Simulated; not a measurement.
# What HF and r²SCAN cost for Si2H6SO2

Si2H6SO2 (SMILES O=[SiH]O[SiH3].S) has 11 atoms, and is taken here as neutral and with spin multiplicity 1. A run at the r²SCAN-D4/def2-SVP level (112 basis functions) needed 2.6 s, on 2 threads of an Intel Xeon Platinum 8375C (Ice Lake). Every run below took under ten seconds.

Neighbour distances: Si–O 1.51 to 1.64 Å, S–H 1.33 Å, Si–H 1.44 to 1.46 Å. No bond of normal length joins Si2H4O2 and H2S, which come within 1.97 Å. Single points, computed with an electronic-structure code. Hardware for each run: 2 threads of an Intel Xeon Platinum 8375C (Ice Lake).

| Method | Basis | Energy (hartree) | HOMO–LUMO gap (eV) | Wall time | Notes |
| --- | --- | --- | --- | --- | --- |
| r²SCAN-D4 | def2-SVP (112 functions) | −1130.71684 | 3.63 | 2.6 s | no search from other starts |
| HF | STO-3G (43 functions) | −1115.49184 | – | 0.46 s |  |

No cost ratio is given, since the runs differ in settings.

The r²SCAN-D4/def2-SVP run was launched with `dft run input.yaml --threads 2 --pin off --max-ram 4350MiB --events-out events.jsonl --progress --plain --runs-dir runs`.

Times are wall-clock times, each measured once on a host shared with other jobs, which makes it rough. The program was a development build of December 2026, and later builds may differ in speed. Unless noted, its times include a search for a lower state from other starts. The results hold for the settings shown, and need not be converged.
